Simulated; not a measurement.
# C6H11BF4N2 at 3 levels of theory: results, times and hardware

C6H11BF4N2 has 24 atoms, and is taken here with a charge of +1 and with spin multiplicity 2. A run at the PBE0-D4/def2-TZVP level (469 basis functions) needed 83 s, on 4 threads of an Arm Neoverse V1. Every run below took under five minutes.

Neighbour distances: B–F 1.37 to 1.45 Å, C–N 1.34 to 1.47 Å, C–C 1.38 to 1.52 Å, C–H 1.09 to 1.11 Å. No bond of normal length joins C6H11N2 and BF4, which come within 1.90 Å. Single points, computed with an electronic-structure code. Settings: def2-TZVP (469 functions); unrestricted; no search from other starts. Hardware for each run: 4 threads of an Arm Neoverse V1.

| Method | Energy (hartree) | Wall time | Notes |
| --- | --- | --- | --- |
| LDA | −763.31624 | 38 s | started from an earlier run |
| PBE-D4 | −768.33934 | 67 s | started from an earlier run |
| PBE0-D4 | −768.35240 | 83 s |  |

No ratio to PBE-D4 is drawn for PBE0-D4, since the runs differ in settings.

The PBE0-D4 run was launched with `dft run in.yaml --threads 4 --pin off --events-out ev --progress --plain --max-ram 6963MiB`.

Each time is the wall time of a single run on a shared host, where other jobs can slow it. The times of the program are those of a development build of December 2026. Results belong to these settings; their convergence is not shown here.
